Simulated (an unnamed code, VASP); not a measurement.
# The cost of calculations on FeSeO

The system is a crystal of composition FeSeO. A run at the r²SCAN level (6 atoms, 9×5×10 k mesh) finished in 7.9 min in VASP, with 1 MPI rank on an Intel Xeon Platinum 8488C (Sapphire Rapids).

Starting cell: 6 atoms, space group Pmmn, edges of 3.239, 3.517 and 8.301 Å, angles of 90°, 15.76 Å³ per atom. Relaxation of cell and atoms, computed with the unnamed code. Further output: populations. Settings: plane waves to 420 eV with PAW; a 10×10×4 k mesh; spin-polarised; PBE. Result: relaxed volume 15.78 Å³/atom, no gap, net moment 3.38 μB.

Another cell: 6 atoms, space group Pmmn, edges of 3.714, 7.577 and 3.268 Å, angles of 90°, 15.33 Å³ per atom. Single point with forces, stress and populations, run with VASP 6.6.1. Settings: plane waves to 520 eV with PAW (Fe, O, Se); a 9×5×10 k mesh; no spin polarisation. r²SCAN took 7.9 min with 1 MPI rank on an Intel Xeon Platinum 8488C (Sapphire Rapids). Result: no gap, pressure −2.0 GPa, largest force 1.579 eV/Å.

The forces show that the atoms are well away from equilibrium. The time of r²SCAN includes a first step with PBE, which took 2.4 min.

Each step of the r²SCAN run was launched with `mpirun -np 1 vasp_std > vasp.out`.

Times are wall-clock times, each measured once on a shared host, where other jobs can slow it. Results belong to these settings; their convergence is not shown here.
